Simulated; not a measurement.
# The cost of calculations on C3H5Sn

C3H5Sn (SMILES C1=[CH][SnH-][CH2]1) has 9 atoms, and is taken here with a charge of −1 and with spin multiplicity 1. A run at the CCSD(T)/def2-SVPD level (132 basis functions) finished in 17 s, on 2 threads of an Intel Xeon Platinum 8375C (Ice Lake). Every run below took under a minute.

Neighbour distances: Sn–C 2.25 to 2.32 Å, C–C 1.35 to 1.50 Å, Sn–H 1.82 Å, C–H 1.10 to 1.11 Å. Single points, computed with an electronic-structure code. Settings: core potential. Each one ran with 2 threads of an Intel Xeon Platinum 8375C (Ice Lake).

| Method | Basis | Energy (hartree) | Correlation energy (hartree) | Wall time | Notes |
| --- | --- | --- | --- | --- | --- |
| MP2 | def2-TZVPPD (252 functions) | −330.68688 | −0.84079 | 8.4 s | 7 frozen orbitals |
| CCSD(T) | def2-SVPD (132 functions) | −330.33592 | −0.62320 | 17 s | 7 frozen orbitals |

No cost ratio is given, since the runs differ in settings.

Another geometry was used too. Neighbour distances: Sn–C 2.23 to 2.30 Å, C–C 1.32 to 1.49 Å, Sn–H 1.84 Å, C–H 1.09 to 1.10 Å. Single point, run with an electronic-structure code. Settings: def2-SVPD (132 functions); no search from other starts; core potential. r²SCAN-D4 took 1.7 s on 2 threads of an Intel Xeon Platinum 8375C (Ice Lake). Result: energy −331.51341 hartree.

The CCSD(T)/def2-SVPD run was launched with `dft run input.yaml --threads 2 --pin off --max-ram 4350MiB --events-out events.jsonl --progress --plain --runs-dir runs`.

Each time is the wall time of a single run on a host shared with other jobs, which makes it rough. The times of the program are those of a development build of December 2026. Unless noted, its times include a search for a lower state from other starts. The results hold for the settings shown, and need not be converged.
